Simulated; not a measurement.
# YOCl at 2 levels of theory: results, times and hardware

The system is a crystal of composition YOCl. A relaxation of cell and atoms at the r²SCAN level (6 atoms, 9×9×9 k mesh) finished in 2.0 min, on 1 thread of an Arm Neoverse V2.

Starting cell: 6 atoms, space group R-3m, edges of 9.771 Å, angles of 22.4°, 19.79 Å³ per atom. Relaxations of cell and atoms, computed with an electronic-structure code. Settings: no spin polarisation.

| Method | Basis | k mesh | Relaxed volume (Å³/atom) | Gap (eV) | Wall time | Hardware |
| --- | --- | --- | --- | --- | --- | --- |
| PBE | PAW, 420 eV | 6×6×6 | 21.37 | 4.38 | 54 s | 1 thread, Intel Xeon Platinum 8375C (Ice Lake) |
| r²SCAN | PAW, 500 eV | 9×9×9 | 19.95 | 4.82 | 2.0 min | 1 thread, Arm Neoverse V2 |

No ratio is drawn from the two times, since the runs differ in hardware and settings.

The r²SCAN run was launched with `dft run input.yaml --threads 1 --pin off --max-ram 2560MiB --backend cpu --events-out ev --progress --plain --runs-dir out`.

Times are wall-clock times, each measured once on a shared host, where other jobs can slow it. The times of the program are those of a development build of December 2026. Gaps are read on the k mesh, which can miss the band edges. Results belong to these settings; their convergence is not shown here.
